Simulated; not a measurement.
# How long does r²SCAN take for AgCd?

The system is a crystal of composition AgCd. A run at the r²SCAN level (2 atoms, 18×18×10 k mesh) took 39 s, on 1 thread of an Arm Neoverse V2. Every run below took under a minute.

Starting cell: 2 atoms, space group P-6m2, edges of 3.253, 3.253 and 4.990 Å, angles of 90°, 90° and 120°, 22.87 Å³ per atom. Relaxation of cell and atoms, computed with an electronic-structure code. Settings: plane waves to 420 eV with PAW; a 7×7×4 k mesh; no spin polarisation. PBE took 13 s on 1 thread of an Arm Neoverse V2. Result: relaxed volume 19.74 Å³/atom, no gap.

Another cell: 2 atoms, space group P-6m2, edges of 3.076, 3.076 and 4.775 Å, angles of 90°, 90° and 120°, 19.57 Å³ per atom. Single point with forces and stress, computed with an electronic-structure code. Settings: plane waves to 500 eV with PAW; an 18×18×10 k mesh; no spin polarisation. r²SCAN took 39 s on 1 thread of an Arm Neoverse V2. Result: no gap, pressure −2.7 GPa.

The r²SCAN run was launched with `dft run input.yaml --threads 1 --pin off --max-ram 2560MiB --backend cpu --events-out ev --progress --plain --runs-dir out`.

Times are wall-clock times, each measured once on a shared host, where other jobs can slow it. The times of the program are those of a development build of December 2026. Results belong to these settings; their convergence is not shown here.
